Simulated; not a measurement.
What PBE and CCSD(T) cost for CH7AlFNSi

CH7AlFNSi (SMILES [CH3][Al]([F])[NH][SiH3]) has 12 atoms, and is taken here as neutral and with spin multiplicity 1. A run at the CCSD(T)/def2-TZVPP level (275 basis functions) needed 2.4 min, on 4 threads of an Arm Neoverse V2.

Neighbour distances include: Al–F 1.65 Å, Si–N 1.72 Å, Al–N 1.78 Å, Al–C 1.93 Å. Single points, computed with an electronic-structure code. Each one ran with 4 threads of an Arm Neoverse V2.

Method     Basis                       Energy (hartree)  Correlation energy (hartree)  HOMO–LUMO gap (eV)  Dipole (D)  Wall time  Notes
PBE-D4     def2-TZVPP (275 functions)  −728.57772        –                             5.31                0.81        2.1 s      also forces
r²SCAN-D4  def2-TZVPP (275 functions)  −728.94064        –                             6.07                0.79        4.3 s      also forces
B3LYP-D4   def2-TZVPP (275 functions)  −729.15667        –                             6.95                0.86        4.3 s      also forces
PBE0-D4    def2-TZVPP (275 functions)  −728.64391        –                             7.45                –           2.6 s
ωB97X-V    def2-TZVPP (275 functions)  −728.94085        –                             11.74               –           7.5 s
B2PLYP     def2-TZVPP (275 functions)  −728.71978        –                             –                   –           4.7 s      13 frozen orbitals
MP2        def2-QZVPP (521 functions)  −727.88338        −0.91095                      –                   –           19 s       13 frozen orbitals
CCSD(T)    def2-TZVPP (275 functions)  −727.86423        −0.91833                      –                   –           2.4 min    13 frozen orbitals

With matching settings and hardware, r²SCAN-D4/def2-TZVPP took about 2.0 times as long as PBE-D4/def2-TZVPP, and B3LYP-D4/def2-TZVPP about 2.0 times. No ratio to PBE-D4/def2-TZVPP is drawn for the other higher levels, since the runs differ in settings.

The CCSD(T)/def2-TZVPP run was launched with:
    dft run in.yaml --threads 4 --pin off --events-out ev --progress --plain --max-ram 10444MiB

Each time is the wall time of a single run on a host shared with other jobs, which makes it rough. The times of the program are those of a development build of December 2026. Unless noted, its times include a search for a lower state from other starts. The results hold for the settings shown, and need not be converged.
